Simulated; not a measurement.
# Timings for In7As7: PBE and PBE0

In7As7 has 14 atoms, and is taken here with a charge of +1 and with spin multiplicity 2. A run at the PBE0-D4/def2-TZVP level (686 basis functions) finished in 17 s, on one NVIDIA H100 GPU and 2 threads of an AMD EPYC 7R13 (Zen 3), building on an earlier run. Every run below took under a minute.

Neighbour distances: In–In 3.16 to 3.52 Å, In–As 2.62 to 3.24 Å, As–As 2.45 to 2.46 Å. Single points, run with an electronic-structure code. Settings: def2-TZVP (686 functions); unrestricted; no search from other starts; density fitting; core potential; started from an earlier run. Each run used one NVIDIA H100 GPU and 2 threads of an AMD EPYC 7R13 (Zen 3).
- PBE-D4: 16 s; energy −16980.20971 hartree
- PBE0-D4: 17 s; energy −16980.60388 hartree

No cost ratio is given, because of a start from an earlier run.

The PBE0-D4 run was launched with `dft run in.yaml --threads 2 --pin off --events-out ev --progress --plain --max-ram 32768MiB --backend cuda --devices 0, --max-vram 18GiB`.

Each time is the wall time of a single run on a shared host, where other jobs can slow it. Other jobs may have used the GPU too. The times of the program are those of a development build of December 2026. The results hold for the settings shown, and need not be converged.
